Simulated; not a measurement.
# What PBE and CCSD(T) cost for C2H4OSi

C2H4OSi has 8 atoms, and is taken here as neutral and with spin multiplicity 1. A run at the CCSD(T)/def2-TZVPP level (191 basis functions) finished in 41 s, on 2 threads of an Arm Neoverse V2.

Neighbour distances: Si–C 1.71 Å, C–O 1.28 Å, O–H 0.97 Å, C–H 1.09 to 1.15 Å. No bond of normal length joins CH2O and CH2Si, which come within 2.09 Å. Single points, run with an electronic-structure code. Settings: def2-TZVPP (191 functions). Each run used 2 threads of an Arm Neoverse V2.
- PBE-D4: 1.7 s; energy −442.87927 hartree
- r²SCAN-D4: 3.0 s; energy −443.08673 hartree
- B3LYP-D4: 2.5 s; energy −443.23989 hartree
- PBE0-D4: 2.4 s; energy −442.90215 hartree, HOMO–LUMO gap 4.02 eV
- ωB97M-V: 7.0 s; energy −443.12691 hartree
- CCSD(T) (8 frozen orbitals): 41 s; energy −442.45529 hartree, correlation energy −0.72633 hartree

With matching settings and hardware, r²SCAN-D4 took about 1.7 times as long as PBE-D4, ωB97M-V about 4.1 times and CCSD(T) about 24 times.

The CCSD(T) run was launched with `dft run in.yaml --threads 2 --pin off --events-out ev --progress --plain --max-ram 4352MiB`.

Times are wall-clock times, each measured once on a host shared with other jobs, which makes it rough. The times of the program are those of a development build of December 2026. Unless noted, its times include a search for a lower state from other starts. Results belong to these settings; their convergence is not shown here.
